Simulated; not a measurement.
Timings for C15H15Br3MnN3: PBE, RPA@PBE and more

C15H15Br3MnN3 has 37 atoms, and is taken here as neutral and with spin multiplicity 5, which need not be its ground state. A run at the RPA@PBE/def2-SVP level (454 basis functions) needed 11 s, on one NVIDIA H100 GPU and 2 threads of an AMD EPYC 7R13 (Zen 3), building on an earlier run. Every run below took under a minute.

Neighbour distances include: Mn–Br 2.40 to 2.47 Å, Mn–N 2.18 to 2.33 Å, C–N 1.34 Å, C–C 1.39 to 1.40 Å. Single points, run with an electronic-structure code. Settings: unrestricted; no search from other starts. Each run used one NVIDIA H100 GPU and 2 threads of an AMD EPYC 7R13 (Zen 3).

Method      Basis                       Energy (hartree)  Correlation energy (hartree)  Dipole (D)  Wall time  Notes
PBE-D4      def2-TZVP (837 functions)   −9616.56572       –                             7.49        9.5 s      density fitting; started from an earlier run; also forces
r²SCAN-D4   def2-TZVP (837 functions)   −9618.38628       –                             –           14 s       density fitting; started from an earlier run
HF          STO-3G (177 functions)      −9503.02357       –                             –           2.8 s
PBE0-D4     def2-TZVP (837 functions)   −9616.88867       –                             –           8.5 s      density fitting; started from an earlier run
r²SCANh-D4  def2-TZVP (837 functions)   −9618.32913       –                             –           12 s       density fitting; started from an earlier run
PBE-QIDH    def2-mTZVP (528 functions)  −9615.28581       –                             –           15 s       50 frozen orbitals; density fitting
MP2         def2-SVP (454 functions)    −9609.05631       −3.33084                      –           9.5 s      50 frozen orbitals; started from an earlier run
RPA@PBE     def2-SVP (454 functions)    −9610.75174       −5.30749                      –           11 s       50 frozen orbitals; started from an earlier run

No ratio to PBE-D4/def2-TZVP is drawn for the higher levels, since the runs differ in settings. ⟨S²⟩ of the unrestricted determinant reaches 8.82, against 6.00 for a pure spin state.

The RPA@PBE/def2-SVP run was launched with:
    dft run in.yaml --threads 2 --pin off --events-out ev --progress --plain --max-ram 22528MiB --backend cuda --devices 0, --max-vram 18GiB

Each time is the wall time of a single run on a host shared with other jobs, which makes it rough. Other jobs may have used the GPU too. The program was a development build of December 2026, and later builds may differ in speed. Results belong to these settings; their convergence is not shown here.
